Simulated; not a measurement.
# The cost of calculations on MgBrCl

The system is a slab of composition MgBrCl. A run at the r²SCAN level (3 atoms, 12×12×1 k mesh) took 15 s, on 2 threads of an Intel Xeon Platinum 8375C (Ice Lake).

Cell: 3 atoms, edges of 3.643, 3.643 and 30.069 Å, angles of 90°, 90° and 120°. Single points with forces, stress and bands on a path, run with an electronic-structure code. Settings: a 12×12×1 k mesh; no spin polarisation. Each run used 2 threads of an Intel Xeon Platinum 8375C (Ice Lake).

| Method | Basis | Gap (eV) | Largest force (eV/Å) | Wall time |
| --- | --- | --- | --- | --- |
| PBE | PAW, 420 eV | 3.82 | 0.134 | 6.7 s |
| r²SCAN | PAW, 500 eV | 4.56 | 0.000 | 15 s |

No ratio is drawn from the two times, since the runs differ in settings.

The r²SCAN run was launched with `dft run input.yaml --threads 2 --pin off --max-ram 2764MiB --backend cpu --events-out ev --progress --plain --runs-dir out`.

Each time is the wall time of a single run on a shared host, where other jobs can slow it. The program was a development build of December 2026, and later builds may differ in speed. Gaps lie between the cell's highest filled and lowest empty level on the k mesh. Results belong to these settings; their convergence is not shown here.
